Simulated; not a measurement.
# Timings for C2H2NSi: r²SCAN, CCSD(T) and more

C2H2NSi (SMILES [NH2+]=C=C=[Si]) has 6 atoms, and is taken here with a charge of +1 and with spin multiplicity 1. A run at the CCSD(T)/def2-TZVPP level (163 basis functions) took 71 s, on 2 threads of an AMD EPYC (Zen 3). Every run below took under five minutes.

Neighbour distances: Si–C 1.79 Å, C–N 1.28 Å, C–C 1.23 Å, N–H 1.01 Å. Single points, computed with an electronic-structure code. Each one ran with 2 threads of an AMD EPYC (Zen 3).
- r²SCAN-D4 (def2-SVP, 70 functions; no search from other starts): 2.4 s; energy −420.99595 hartree
- HF (STO-3G, 26 functions): 0.66 s; energy −415.02566 hartree

No ratio is drawn from the two times, since the runs differ in settings.

Another geometry was used too. Neighbour distances: Si–C 1.74 Å, C–N 1.28 Å, C–C 1.25 Å, N–H 1.02 Å. Single point, run with an electronic-structure code. Settings: def2-TZVPP (163 functions). CCSD(T) (8 frozen orbitals) took 71 s on 2 threads of an AMD EPYC (Zen 3). Result: energy −420.62680 hartree, correlation energy −0.62370 hartree.

The CCSD(T)/def2-TZVPP run was launched with `dft run input.yaml --threads 2 --pin off --max-ram 4350MiB --events-out events.jsonl --progress --plain --runs-dir runs`.

Times are wall-clock times, each measured once on a shared host, where other jobs can slow it. The program was a development build of December 2026, and later builds may differ in speed. Unless noted, its times include a search for a lower state from other starts. Results belong to these settings; their convergence is not shown here.
